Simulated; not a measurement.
# CH2ClSi: results and run times by method

CH2ClSi has 5 atoms, and is taken here with a charge of +1 and with spin multiplicity 1. A run at the r²SCAN-D4/def2-SVP level (60 basis functions) took 0.76 s, on 2 threads of an Arm Neoverse V2. Every run below took under ten seconds.

Neighbour distances: C–Cl 1.66 Å, Si–C 1.79 Å, C–H 1.33 Å. No bond of normal length joins CHClSi and H, which come within 0.93 Å. Single points, run with an electronic-structure code. Each one ran with 2 threads of an Arm Neoverse V2.

| Method | Basis | Energy (hartree) | Wall time | Notes |
| --- | --- | --- | --- | --- |
| r²SCAN-D4 | def2-SVP (60 functions) | −788.13972 | 0.76 s | no search from other starts |
| HF | STO-3G (25 functions) | −778.25152 | 0.08 s |  |

No cost ratio is given, since the runs differ in settings.

The r²SCAN-D4/def2-SVP run was launched with `dft run input.yaml --threads 2 --pin off --max-ram 4350MiB --events-out events.jsonl --progress --plain --runs-dir runs`.

Times are wall-clock times, each measured once on a host shared with other jobs, which makes it rough. The program was a development build of December 2026, and later builds may differ in speed. Unless noted, its times include a search for a lower state from other starts. Results belong to these settings; their convergence is not shown here.
